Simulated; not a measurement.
# Timings for CH4BNOS: B97M-V and PBE-QIDH

CH4BNOS has 9 atoms, and is taken here as neutral and with spin multiplicity 3, which need not be its ground state. A run at the PBE-QIDH/def2-TZVPD level (233 basis functions) finished in 74 s, on 2 threads of an Arm Neoverse V1. Every run below took under five minutes.

Neighbour distances include: C–S 1.80 Å, C–O 1.44 Å, C–N 1.44 Å, B–O 1.40 Å. Single point, run with an electronic-structure code. Settings: def2-SVPD (142 functions); unrestricted. B97M-V took 36 s on 2 threads of an Arm Neoverse V1. Result: energy −592.98781 hartree.

Another geometry was used too. Neighbour distances include: C–S 1.77 Å, C–O 1.43 Å, C–N 1.41 Å, B–O 1.40 Å. The geometry need not be a minimum. Single point, computed with an electronic-structure code. Settings: def2-TZVPD (233 functions); unrestricted. PBE-QIDH (9 frozen orbitals) took 74 s on 2 threads of an Arm Neoverse V1. Result: energy −592.98169 hartree.

The PBE-QIDH/def2-TZVPD run was launched with `dft run in.yaml --threads 2 --pin off --events-out ev --progress --plain --max-ram 4352MiB`.

Each time is the wall time of a single run on a host shared with other jobs, which makes it rough. The times of the program are those of a development build of December 2026. Unless noted, its times include a search for a lower state from other starts. Results belong to these settings; their convergence is not shown here.
